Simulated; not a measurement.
# AlSiH3OClF: results and run times by method

AlSiH3OClF (SMILES [F][AlH][O][SiH2]Cl) has 8 atoms, and is taken here as neutral and with spin multiplicity 1. A run at the r²SCAN-D4/def2-SVP level (97 basis functions) needed 6.6 s, on 1 thread of an AMD EPYC (Zen 3). Every run below took under ten seconds.

Neighbour distances include: Si–Cl 1.99 Å, Al–F 1.65 Å, Si–O 1.64 Å, Al–O 1.67 Å. Single points, computed with an electronic-structure code. Hardware for each run: 1 thread of an AMD EPYC (Zen 3).
- r²SCAN-D4 (def2-SVP, 97 functions; no search from other starts): 6.6 s; energy −1168.59721 hartree, HOMO–LUMO gap 6.94 eV
- HF (STO-3G, 40 functions): 0.92 s; energy −1152.98624 hartree

No ratio is drawn from the two times, since the runs differ in settings.

The r²SCAN-D4/def2-SVP run was launched with `dft run input.yaml --threads 1 --pin off --max-ram 2610MiB --events-out events.jsonl --progress --plain --runs-dir runs`.

Times are wall-clock times, each measured once on a host shared with other jobs, which makes it rough. The program was a development build of December 2026, and later builds may differ in speed. Unless noted, its times include a search for a lower state from other starts. Results belong to these settings; their convergence is not shown here.
